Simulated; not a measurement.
# CH7FSi3 at 8 levels of theory: results, times and hardware

CH7FSi3 (SMILES F[SiH2][SiH]1C[SiH2]1) has 12 atoms, and is taken here as neutral and with spin multiplicity 1. A run at the CCSD(T)/def2-TZVPP level (286 basis functions) took 2.7 min, on 4 threads of an AMD EPYC 7B13 (Zen 3). Every run below took under five minutes.

Neighbour distances include: Si–Si 2.26 to 2.31 Å, Si–F 1.61 Å, Si–C 1.89 to 1.91 Å, Si–H 1.48 to 1.49 Å. Single points, run with an electronic-structure code. Hardware for each run: 4 threads of an AMD EPYC 7B13 (Zen 3).

| Method | Basis | Energy (hartree) | Correlation energy (hartree) | HOMO–LUMO gap (eV) | Dipole (D) | Wall time | Notes |
| --- | --- | --- | --- | --- | --- | --- | --- |
| PBE-D4 | def2-TZVPP (286 functions) | −1010.15507 | – | 4.07 | 1.30 | 2.8 s | also forces |
| r²SCAN-D4 | def2-TZVPP (286 functions) | −1010.60894 | – | 4.51 | 1.33 | 4.6 s | also forces |
| PBE0-D4 | def2-TZVPP (286 functions) | −1010.24812 | – | 5.85 | – | 3.7 s |  |
| ωB97M-V | def2-TZVPP (286 functions) | −1010.62778 | – | 9.53 | 1.30 | 12 s | also forces |
| ωB97X-V | def2-TZVPP (286 functions) | −1010.56800 | – | 9.99 | – | 8.0 s |  |
| B2PLYP | def2-TZVPP (286 functions) | −1010.29130 | – | – | – | 7.5 s | 17 frozen orbitals |
| MP2 | def2-QZVPP (534 functions) | −1009.17296 | −0.84824 | – | – | 26 s | 17 frozen orbitals |
| CCSD(T) | def2-TZVPP (286 functions) | −1009.16752 | −0.87620 | – | – | 2.7 min | 17 frozen orbitals |

With matching settings and hardware, r²SCAN-D4/def2-TZVPP took about 1.6 times as long as PBE-D4/def2-TZVPP, and ωB97M-V/def2-TZVPP about 4.3 times. No ratio to PBE-D4/def2-TZVPP is drawn for the other higher levels, since the runs differ in settings.

The CCSD(T)/def2-TZVPP run was launched with `dft run in.yaml --threads 4 --pin off --events-out ev --progress --plain --max-ram 10444MiB`.

Times are wall-clock times, each measured once on a host shared with other jobs, which makes it rough. The program was a development build of December 2026, and later builds may differ in speed. Unless noted, its times include a search for a lower state from other starts. The results hold for the settings shown, and need not be converged.
